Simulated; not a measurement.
# Timings for SiH4O2F: PBE, CCSD(T) and more

SiH4O2F (SMILES O[SiH]([OH2+])F) has 8 atoms, and is taken here with a charge of +1 and with spin multiplicity 1. A run at the CCSD(T)/def2-TZVPP level (191 basis functions) needed 47 s, on 2 threads of an Intel Xeon Platinum 8223CL. Every run below took under a minute.

Neighbour distances: Si–F 1.56 Å, Si–O 1.58 to 1.80 Å, Si–H 1.46 Å, O–H 0.96 to 0.97 Å. Single points, run with an electronic-structure code. Settings: def2-TZVPP (191 functions). Each run used 2 threads of an Intel Xeon Platinum 8223CL.

| Method | Energy (hartree) | Correlation energy (hartree) | HOMO–LUMO gap (eV) | Wall time | Notes |
| --- | --- | --- | --- | --- | --- |
| PBE-D4 | −541.77521 | – | – | 1.8 s |  |
| r²SCAN-D4 | −542.04454 | – | – | 2.7 s |  |
| B3LYP-D4 | −542.21101 | – | – | 3.2 s |  |
| PBE0-D4 | −541.80612 | – | 10.10 | 2.9 s |  |
| ωB97M-V | −542.09325 | – | – | 7.0 s |  |
| CCSD(T) | −541.34023 | −0.88532 | – | 47 s | 8 frozen orbitals |

With matching settings and hardware, r²SCAN-D4 took about 1.5 times as long as PBE-D4, ωB97M-V about 3.9 times and CCSD(T) about 26 times.

The CCSD(T) run was launched with `dft run in.yaml --threads 2 --pin off --events-out ev --progress --plain --max-ram 4352MiB`.

Each time is the wall time of a single run on a host shared with other jobs, which makes it rough. The times of the program are those of a development build of December 2026. Unless noted, its times include a search for a lower state from other starts. Results belong to these settings; their convergence is not shown here.
